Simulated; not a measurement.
How long does r²SCAN take for OsSi2?

The system is a periodic cell of composition OsSi2. A relaxation of cell and atoms at the r²SCAN level (24 atoms, 4×4×4 k mesh) needed 1.7 min, on 8 threads of an Intel Xeon Platinum 8259CL (Cascade Lake).

Starting cell: 24 atoms, space group Cmce, edges of 6.507, 6.507 and 8.223 Å, angles of 90°, 90° and 77.1°, 14.14 Å³ per atom. Relaxations of cell and atoms, run with an electronic-structure code. Settings: a 4×4×4 k mesh; no spin polarisation.

Method  Basis                         Relaxed volume (Å³/atom)  Gap (eV)  Wall time  Hardware
LDA     PAW (an earlier set), 420 eV  13.83                     0.79      31 s       8 threads, Intel Xeon 6975P-C (Granite Rapids)
PBE     PAW (an earlier set), 420 eV  14.37                     0.65      38 s       8 threads, Intel Xeon 6975P-C (Granite Rapids)
r²SCAN  PAW (an earlier set), 500 eV  14.13                     1.11      1.7 min    8 threads, Intel Xeon Platinum 8259CL (Cascade Lake)

No ratio to PBE is drawn for r²SCAN, since the runs differ in hardware and settings.

The r²SCAN run was launched with:
    dft run input.yaml --threads 8 --pin off --max-ram 22528MiB --backend cpu --events-out ev --progress --plain --runs-dir out

Each time is the wall time of a single run on a host shared with other jobs, which makes it rough. The program was a development build of December 2026, and later builds may differ in speed. Gaps are read on the k mesh, which can miss the band edges. The results hold for the settings shown, and need not be converged.
